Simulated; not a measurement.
# C13H22: results and run times by method

C13H22 (SMILES C#CCCCCCCCCCC=C) has 35 atoms, and is taken here as neutral and with spin multiplicity 1. A run at the MP2/def2-SVP level (292 basis functions) needed 16 s, on 4 threads of an Arm Neoverse V2, building on an earlier run. Every run below took under a minute.

Neighbour distances: C–C 1.22 to 1.55 Å, C–H 1.08 to 1.12 Å. Single points, run with an electronic-structure code. Each one ran with 4 threads of an Arm Neoverse V2.

| Method | Basis | Energy (hartree) | Correlation energy (hartree) | HOMO–LUMO gap (eV) | Dipole (D) | Wall time | Notes |
| --- | --- | --- | --- | --- | --- | --- | --- |
| PBE-D4 | def2-SVP (292 functions) | −507.49522 | – | 5.43 | – | 6.5 s | no search from other starts; started from an earlier run |
| r²SCAN-D4 | def2-TZVP (535 functions) | −508.40719 | – | 5.76 | 1.19 | 31 s | no search from other starts; started from an earlier run; also forces |
| HF | 6-31G (161 functions) | −504.80039 | – | 14.23 | – | 3.2 s | no search from other starts |
| B3LYP-D4 | 6-31G (161 functions) | −508.47877 | – | 7.30 | – | 6.0 s | no search from other starts |
| PBE0-D4 | def2-SVP (292 functions) | −507.58415 | – | 7.63 | – | 14 s | no search from other starts; started from an earlier run |
| PBE0-DH | STO-3G (87 functions) | −501.72260 | – | – | – | 4.2 s | 13 frozen orbitals |
| MP2 | def2-SVP (292 functions) | −506.45990 | −1.81681 | – | – | 16 s | 13 frozen orbitals; no search from other starts; started from an earlier run |

At the same numerical settings on the same kind of machine, B3LYP-D4/6-31G took about 1.9 times as long as HF/6-31G. No ratio to HF/6-31G is drawn for PBE0-D4/def2-SVP, PBE0-DH/STO-3G or MP2/def2-SVP, since the runs differ in settings.

The MP2/def2-SVP run was launched with `dft run in.yaml --threads 4 --pin off --events-out ev --progress --plain --max-ram 6963MiB`.

Times are wall-clock times, each measured once on a shared host, where other jobs can slow it. The times of the program are those of a development build of December 2026. Unless noted, its times include a search for a lower state from other starts. Results belong to these settings; their convergence is not shown here.
